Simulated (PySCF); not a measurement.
# Timings for PrH2O2: PBE and B3LYP

PrH2O2 has 5 atoms, and is taken here with a charge of +1 and with spin multiplicity 1. A run at the B3LYP level (71 basis functions) finished in 2.2 s in PySCF, on 2 threads of an Arm Neoverse V1, building on an earlier run. Every run below took under ten seconds.

Neighbour distances: Pr–O 2.04 Å, O–H 0.96 Å. Single points with forces, run with PySCF 2.14.0. Settings: Pr lcecp-1-SVP with ECP48, O def2-SVP, H def2-SVP (71 functions); density fitting; 2 f electrons in the core, outside the multiplicity; started from an earlier run. Each run used 2 threads of an Arm Neoverse V1.
- PBE: 2.7 s; energy −184.16525 hartree, HOMO–LUMO gap 4.50 eV
- B3LYP: 2.2 s; energy −184.31565 hartree, HOMO–LUMO gap 6.15 eV

No cost ratio is given, because of a start from an earlier run.

The B3LYP run was launched with `OMP_NUM_THREADS=2 python run.py`.

Times are wall-clock times, each measured once on a host shared with other jobs, which makes it rough. Results belong to these settings; their convergence is not shown here.
